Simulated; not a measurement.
# Timings for SiSF: PBE, CCSDT(Q) and more

SiSF has 3 atoms, and is taken here with a charge of +1 and with spin multiplicity 3, which need not be its ground state. A run at the CCSDT(Q)/cc-pVDZ level (50 basis functions) finished in 2.9 min, on 1 thread of an AMD EPYC. Every run below took under five minutes.

Neighbour distances: Si–S 1.95 Å, Si–F 1.59 Å. Single points, computed with an electronic-structure code. Settings: cc-pVDZ (50 functions); unrestricted. Each run used 1 thread of an AMD EPYC.

| Method | Energy (hartree) | Correlation energy (hartree) | Wall time | Notes |
| --- | --- | --- | --- | --- |
| PBE | −786.76502 | – | 7.5 s |  |
| revPBE | −787.01224 | – | 8.0 s |  |
| r²SCAN | −787.08127 | – | 18 s | also forces |
| HF | −785.60221 | – | 3.5 s |  |
| B3LYP | −787.20551 | – | 7.5 s |  |
| HSE06 | −786.80166 | – | 11 s |  |
| PBE0 | −786.81871 | – | 8.6 s | also forces |
| B2PLYP | −786.84582 | – | 9.5 s | 11 frozen orbitals |
| MP2 | −785.96558 | −0.36337 | 1.2 s | no frozen orbitals; no search from other starts |
| RPA@PBE | −786.13796 | −0.57404 | 16 s | 11 frozen orbitals |
| CCSD(T) | −785.98366 | −0.38144 | 39 s | 11 frozen orbitals; also forces |
| CCSDT(Q) | −785.98609 | −0.38387 | 2.9 min | 11 frozen orbitals |

No ratio to PBE is drawn for the higher levels, because of different settings or searches for a lower state. CCSDT(Q) lies 2.43 millihartree below CCSD(T). A busy host probably lengthened the runs of HSE06 and RPA@PBE.

The CCSDT(Q) run was launched with `dft run in.yaml --threads 1 --pin off --events-out ev --progress --plain --max-ram 2393MiB`.

Each time is the wall time of a single run on a shared host, where other jobs can slow it. The program was a development build of December 2026, and later builds may differ in speed. Unless noted, its times include a search for a lower state from other starts. Results belong to these settings; their convergence is not shown here.
